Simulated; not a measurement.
# What PBE and PBE0 cost for Na4Li2

Na4Li2 has 6 atoms, and is taken here with a charge of −1 and with spin multiplicity 2. A run at the PBE0/def2-TZVPD level (174 basis functions) needed 13 s, on 4 threads of an Arm Neoverse V2, building on an earlier run. Every run below took under a minute.

Neighbour distances: Na–Na 3.61 to 3.74 Å, Na–Li 3.08 to 3.43 Å, Li–Li 2.88 Å. Single points, computed with an electronic-structure code. Settings: def2-TZVPD (174 functions); unrestricted; no search from other starts; started from an earlier run. Hardware for each run: 4 threads of an Arm Neoverse V2.

| Method | Energy (hartree) | Wall time |
| --- | --- | --- |
| PBE | −663.74101 | 9.0 s |
| r²SCAN | −664.09737 | 27 s |
| PBE0 | −663.80052 | 13 s |

No ratio to PBE is drawn for r²SCAN or PBE0, because of a start from an earlier run. The highest filled level lies above zero in at least one run, where the extra charge is then held only by the finite basis.

The PBE0 run was launched with `dft run in.yaml --threads 4 --pin off --events-out ev --progress --plain --max-ram 3916MiB`.

Times are wall-clock times, each measured once on a shared host, where other jobs can slow it. The program was a development build of December 2026, and later builds may differ in speed. The results hold for the settings shown, and need not be converged.
